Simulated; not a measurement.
# How long does r²SCAN take for InP?

The system is a crystal of composition InP. A relaxation of cell and atoms at the r²SCAN+rVV10 level (8 atoms, 4×4×4 k mesh) finished in 15 s, on 4 threads of an Arm Neoverse V2. Every run below took under a minute.

Starting cell: 8 atoms, space group P2_13, edges of 5.458 Å, angles of 90°, 20.32 Å³ per atom. Relaxation of cell and atoms, run with an electronic-structure code. Settings: plane waves to 500 eV with PAW; a 4×4×4 k mesh; no spin polarisation. r²SCAN+rVV10 took 15 s on 4 threads of an Arm Neoverse V2. Result: relaxed volume 20.46 Å³/atom, no gap.

Starting cell: 8 atoms, space group P2_13, edges of 5.904 Å, angles of 90°, 25.72 Å³ per atom. Relaxation of cell and atoms, run with an electronic-structure code. Settings: plane waves to 420 eV with PAW; a 4×4×4 k mesh; no spin polarisation. PBEsol took 20 s on 4 threads of an Arm Neoverse V2. Result: relaxed volume 20.32 Å³/atom, no gap.

The r²SCAN+rVV10 run was launched with `dft run input.yaml --threads 4 --pin off --max-ram 4608MiB --backend cpu --events-out ev --progress --plain --runs-dir out`.

Times are wall-clock times, each measured once on a shared host, where other jobs can slow it. The times of the program are those of a development build of December 2026. The results hold for the settings shown, and need not be converged.
